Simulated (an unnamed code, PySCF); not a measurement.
# How long does CCSD(T) take for C3H10S2Si?

C3H10S2Si (SMILES CCS[SiH2]SC) has 16 atoms, and is taken here as neutral and with spin multiplicity 1. A run at the CCSD(T)/def2-SVP level (146 basis functions) took 26 s in the unnamed code, on 4 threads of an Arm Neoverse V1.

Neighbour distances include: Si–S 2.15 Å, C–S 1.84 to 1.85 Å, C–C 1.52 Å, Si–H 1.49 Å. Single points, computed with the unnamed code. Hardware for each run: 4 threads of an Arm Neoverse V1.
- MP2 (def2-TZVPP, 359 functions; 18 frozen orbitals): 11 s; energy −1204.56421 hartree, correlation energy −1.01060 hartree
- CCSD(T) (def2-SVP, 146 functions; 18 frozen orbitals): 26 s; energy −1203.95189 hartree, correlation energy −0.90960 hartree

No cost ratio is given, since the runs differ in settings.

Another geometry was used too. Neighbour distances include: Si–S 2.14 to 2.15 Å, C–S 1.82 to 1.84 Å, C–C 1.51 Å, Si–H 1.45 Å. NMR calculation with field gradients, computed with PySCF 2.14.0 (with in-house routines). Settings: pcSseg-1 (173 functions); density fitting; PBE0. Result: mean C shielding 167.5 ppm, mean H shielding 29.15 ppm, HOMO–LUMO gap 7.11 eV.

Another geometry was used too. Neighbour distances include: Si–S 2.13 to 2.14 Å, C–S 1.82 to 1.83 Å, C–C 1.51 Å, Si–H 1.45 to 1.46 Å. Single point, run with the unnamed code. Settings: def2-SVP (146 functions); no search from other starts. r²SCAN-D4 took 2.3 s on 4 threads of an Arm Neoverse V1. Result: energy −1205.67684 hartree.

The CCSD(T)/def2-SVP run was launched with `dft run input.yaml --threads 4 --pin off --max-ram 7830MiB --events-out events.jsonl --progress --plain --runs-dir runs`.

Each time is the wall time of a single run on a shared host, where other jobs can slow it. The times of the unnamed code are those of a development build of December 2026. Unless noted, its times include a search for a lower state from other starts. Results belong to these settings; their convergence is not shown here.
